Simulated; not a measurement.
# SiAsH5: results and run times by method

SiAsH5 has 7 atoms, and is taken here with a charge of −1 and with spin multiplicity 2. A run at the CCSD(T)/def2-TZVPD level (142 basis functions) finished in 38 s, on 4 threads of an Arm Neoverse V2, building on an earlier run. Every run below took under a minute.

Neighbour distances: Si–As 2.37 Å, As–H 1.52 Å, Si–H 1.48 Å. Single points, computed with an electronic-structure code. Settings: def2-TZVPD (142 functions); unrestricted. Each one ran with 4 threads of an Arm Neoverse V2.
- PBE-D4 (no search from other starts; started from an earlier run): 3.7 s; energy −2527.84840 hartree
- r²SCAN-D4 (no search from other starts; started from an earlier run): 9.5 s; energy −2528.29867 hartree
- PBE0-D4: 9.0 s; energy −2527.94264 hartree
- CCSD(T) (14 frozen orbitals; no search from other starts; started from an earlier run): 38 s; energy −2526.45545 hartree, correlation energy −0.46993 hartree

No ratio to PBE-D4 is drawn for r²SCAN-D4, PBE0-D4 or CCSD(T), because of different settings or a start from an earlier run. The highest filled level lies above zero in at least one run, where the extra charge is then held only by the finite basis. The T1 diagnostic reaches 0.053, so coupled cluster is less dependable here than usual.

The CCSD(T) run was launched with `dft run in.yaml --threads 4 --pin off --events-out ev --progress --plain --max-ram 3916MiB`.

Each time is the wall time of a single run on a shared host, where other jobs can slow it. The times of the program are those of a development build of December 2026. Unless noted, its times include a search for a lower state from other starts. Results belong to these settings; their convergence is not shown here.
